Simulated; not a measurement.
# PNH4O2 at 3 levels of theory: results, times and hardware

PNH4O2 (SMILES N[PH](=O)O) has 8 atoms, and is taken here as neutral and with spin multiplicity 1. A run at the CCSD(T)/def2-TZVP level (154 basis functions) finished in 32 s, on 2 threads of an Arm Neoverse V1.

Neighbour distances include: P–O 1.48 to 1.63 Å, P–N 1.67 Å, P–H 1.41 Å, O–H 0.97 Å. Single points, computed with an electronic-structure code. Each run used 2 threads of an Arm Neoverse V1.

| Method | Basis | Energy (hartree) | Correlation energy (hartree) | HOMO–LUMO gap (eV) | Dipole (D) | Wall time | Notes |
| --- | --- | --- | --- | --- | --- | --- | --- |
| PBE0 | def2-TZVPD (196 functions) | −548.79772 | – | 8.32 | 3.51 | 4.5 s | also forces |
| CCSD(T) | def2-TZVP (154 functions) | −548.31617 | −0.88327 | – | – | 32 s | 8 frozen orbitals |

No ratio is drawn from the two times, since the runs differ in settings.

Another geometry was used too. Neighbour distances include: P–O 1.46 to 1.62 Å, P–N 1.66 Å, P–H 1.38 Å, O–H 0.96 Å. Single point, computed with an electronic-structure code. Settings: def2-SVP (80 functions); no search from other starts. r²SCAN-D4 took 1.4 s on 2 threads of an Arm Neoverse V1. Result: energy −548.61101 hartree.

The CCSD(T)/def2-TZVP run was launched with `dft run input.yaml --threads 2 --pin off --max-ram 4350MiB --events-out events.jsonl --progress --plain --runs-dir runs`.

Each time is the wall time of a single run on a shared host, where other jobs can slow it. The program was a development build of December 2026, and later builds may differ in speed. Unless noted, its times include a search for a lower state from other starts. Results belong to these settings; their convergence is not shown here.
